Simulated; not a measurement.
# How long does r²SCAN take for RuRh2?

The system is a crystal of composition RuRh2. A relaxation of cell and atoms at the r²SCAN level (3 atoms, 16×16×16 k mesh) needed 6.5 min, on 1 thread of an Arm Neoverse V2. Every run below took under ten minutes.

Starting cell: 3 atoms, space group Immm, edges of 2.683, 3.795 and 4.648 Å, angles of 114.1°, 106.8° and 90°, 13.66 Å³ per atom. Relaxation of cell and atoms, computed with an electronic-structure code. Settings: plane waves to 500 eV with PAW; a 16×16×16 k mesh; no spin polarisation. r²SCAN took 6.5 min on 1 thread of an Arm Neoverse V2. Result: relaxed volume 13.63 Å³/atom, no gap.

Starting cell: 3 atoms, space group Immm, edges of 2.704, 3.823 and 4.683 Å, angles of 114.1°, 106.8° and 90°, 13.97 Å³ per atom. Relaxation of cell and atoms, computed with an electronic-structure code. Further output: fields on a grid. Settings: plane waves to 420 eV with PAW; a 16×16×16 k mesh; no spin polarisation. PBE took 1.8 min on 1 thread of an Intel Xeon 6975P-C (Granite Rapids). Result: relaxed volume 13.94 Å³/atom, no gap.

The r²SCAN run was launched with `dft run input.yaml --threads 1 --pin off --max-ram 2560MiB --backend cpu --events-out ev --progress --plain --runs-dir out`.

Each time is the wall time of a single run on a shared host, where other jobs can slow it. The program was a development build of December 2026, and later builds may differ in speed. The results hold for the settings shown, and need not be converged.
